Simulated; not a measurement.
# How long does RPA@PBE take for Ge4Si2?

Ge4Si2 has 6 atoms, and is taken here with a charge of +1 and with spin multiplicity 2. A run at the RPA@PBE/def2-TZVP level (266 basis functions) finished in 20 s, on 4 threads of an Arm Neoverse V1, building on an earlier run. Every run below took under a minute.

Neighbour distances: Ge–Ge 2.48 Å, Ge–Si 2.36 to 2.48 Å, Si–Si 2.38 Å. Single points, computed with an electronic-structure code. Settings: def2-TZVP (266 functions); unrestricted; no search from other starts; started from an earlier run. Each run used 4 threads of an Arm Neoverse V1.

| Method | Energy (hartree) | Correlation energy (hartree) | Wall time | Notes |
| --- | --- | --- | --- | --- |
| PBE-D4 | −8885.29088 | – | 12 s | also forces |
| revPBE-D4 | −8886.08628 | – | 11 s |  |
| r²SCAN-D4 | −8886.70683 | – | 32 s |  |
| HF | −8879.06694 | – | 33 s |  |
| PBE0-D4 | −8885.51745 | – | 36 s |  |
| MP2 | −8880.21169 | −1.14475 | 37 s | 46 frozen orbitals |
| RPA@PBE | −8880.67809 | −1.73658 | 20 s | 46 frozen orbitals |

No ratio to PBE-D4 is drawn for the higher levels, since the runs differ in settings. ⟨S²⟩ of the unrestricted determinant reaches 1.31, against 0.75 for a pure spin state.

The RPA@PBE run was launched with `dft run in.yaml --threads 4 --pin off --events-out ev --progress --plain --max-ram 4787MiB`.

Each time is the wall time of a single run on a shared host, where other jobs can slow it. The times of the program are those of a development build of December 2026. The results hold for the settings shown, and need not be converged.
